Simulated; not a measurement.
# The cost of calculations on CLiOSb

CLiOSb has 4 atoms, and is taken here as neutral and with spin multiplicity 1. A run at the r²SCAN-D4/def2-SVP level (63 basis functions) needed 2.2 s, on 1 thread of an Arm Neoverse V1.

Neighbour distances: C–Sb 2.19 Å, Li–Sb 2.76 Å, C–O 1.23 Å, Li–O 1.75 Å. Single points, computed with an electronic-structure code. Each run used 1 thread of an Arm Neoverse V1.

| Method | Basis | Energy (hartree) | Wall time | Notes |
| --- | --- | --- | --- | --- |
| r²SCAN-D4 | def2-SVP (63 functions) | −360.96509 | 2.2 s | no search from other starts; core potential |
| HF | STO-3G (42 functions) | −6369.86869 | 0.97 s |  |

No cost ratio is given, since the runs differ in settings.

The r²SCAN-D4/def2-SVP run was launched with `dft run input.yaml --threads 1 --pin off --max-ram 2610MiB --events-out events.jsonl --progress --plain --runs-dir runs`.

Each time is the wall time of a single run on a host shared with other jobs, which makes it rough. The times of the program are those of a development build of December 2026. Unless noted, its times include a search for a lower state from other starts. Results belong to these settings; their convergence is not shown here.
